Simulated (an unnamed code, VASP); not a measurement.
The cost of calculations on Mg

The system is a crystal of composition Mg. A relaxation of cell and atoms at the r²SCAN level (5 atoms, 6×6×6 k mesh) took 6.1 min in VASP, with 1 MPI rank on an Intel Xeon Platinum 8488C (Sapphire Rapids).

Starting cell: 5 atoms, space group P-62m, edges of 5.469, 5.469 and 5.100 Å, angles of 90°, 90° and 120°, 26.43 Å³ per atom. Relaxation of cell and atoms, run with VASP 6.6.1. Settings: plane waves to 600 eV with PAW (Mg); a 6×6×6 k mesh; no spin polarisation. r²SCAN took 6.1 min with 1 MPI rank on an Intel Xeon Platinum 8488C (Sapphire Rapids). Result: relaxed volume 25.65 Å³/atom, no gap.

The time of r²SCAN includes a first step with PBE, which took 26 s.

Starting cell: 4 atoms, space group P-62m, edges of 5.424, 5.424 and 4.727 Å, angles of 90°, 90° and 120°, 30.11 Å³ per atom. Relaxation of cell and atoms, run with the unnamed code. Settings: plane waves to 420 eV with PAW; a 6×6×8 k mesh; no spin polarisation; PBE. Result: relaxed volume 30.77 Å³/atom, no gap.

Each step of the r²SCAN run was launched with:
    mpirun -np 1 vasp_std > vasp.out

Each time is the wall time of a single run on a shared host, where other jobs can slow it. The unnamed code was a development build of December 2026. The results hold for the settings shown, and need not be converged.
